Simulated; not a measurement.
The cost of calculations on CH2F3LiSi

CH2F3LiSi has 8 atoms, and is taken here as neutral and with spin multiplicity 1. A run at the MP2/def2-TZVPP level (213 basis functions) took 10 s, on 1 thread of an Arm Neoverse V1.

Neighbour distances include: Si–F 1.62 to 1.76 Å, Si–C 1.69 Å, Li–Si 2.64 Å, Li–F 1.76 to 1.78 Å. Single points, run with an electronic-structure code. Hardware for each run: 1 thread of an Arm Neoverse V1.

Method   Basis                       Energy (hartree)  Correlation energy (hartree)  HOMO–LUMO gap (eV)  Dipole (D)  Wall time  Notes
PBE0     def2-TZVPD (235 functions)  −635.73381        –                             3.51                8.02        22 s       also forces
MP2      def2-TZVPP (213 functions)  −635.16856        −1.08430                      –                   –           10 s       9 frozen orbitals
CCSD(T)  def2-SVP (93 functions)     −634.37937        −0.83621                      –                   –           16 s       9 frozen orbitals

No ratio to PBE0/def2-TZVPD is drawn for MP2/def2-TZVPP or CCSD(T)/def2-SVP, since the runs differ in settings.

Another geometry was used too. Neighbour distances include: Si–F 1.61 to 1.81 Å, Si–C 1.76 Å, Li–Si 2.57 Å, Li–F 1.73 to 1.77 Å. Single point, computed with an electronic-structure code. Settings: def2-SVP (93 functions); no search from other starts. r²SCAN-D4 took 4.2 s on 1 thread of an Arm Neoverse V1. Result: energy −635.48548 hartree.

The MP2/def2-TZVPP run was launched with:
    dft run input.yaml --threads 1 --pin off --max-ram 2610MiB --events-out events.jsonl --progress --plain --runs-dir runs

Times are wall-clock times, each measured once on a shared host, where other jobs can slow it. The times of the program are those of a development build of December 2026. Unless noted, its times include a search for a lower state from other starts. The results hold for the settings shown, and need not be converged.
